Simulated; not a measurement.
# C4H15GeNSi: results and run times by method

C4H15GeNSi has 22 atoms, and is taken here with a charge of +1 and with spin multiplicity 2. A run at the ωB97M-V/cc-pVTZ-DK level (437 basis functions) needed 39 s, on one NVIDIA H100 GPU and 5 threads of an AMD EPYC 7R13 (Zen 3).

Neighbour distances include: Ge–N 1.84 Å, Si–N 1.73 Å, Si–C 1.87 Å, C–N 1.46 Å. Single points, run with an electronic-structure code. Settings: unrestricted. Each one ran with one NVIDIA H100 GPU and 5 threads of an AMD EPYC 7R13 (Zen 3).

| Method | Basis | Energy (hartree) | Wall time | Notes |
| --- | --- | --- | --- | --- |
| CAM-B3LYP | aug-cc-pVDZ (313 functions) | −2582.41339 | 7.5 s |  |
| ωB97M-V | cc-pVTZ-DK (437 functions) | −2604.69650 | 39 s | also forces |

No cost ratio is given, since the runs differ in settings.

The ωB97M-V/cc-pVTZ-DK run was launched with `dft run in.yaml --threads 5 --pin off --events-out ev --progress --plain --max-ram 66560MiB --backend cuda --devices 0, --max-vram 37GiB`.

Each time is the wall time of a single run on a host shared with other jobs, which makes it rough. Other jobs may have used the GPU too. The program was a development build of December 2026, and later builds may differ in speed. Unless noted, its times include a search for a lower state from other starts. Results belong to these settings; their convergence is not shown here.
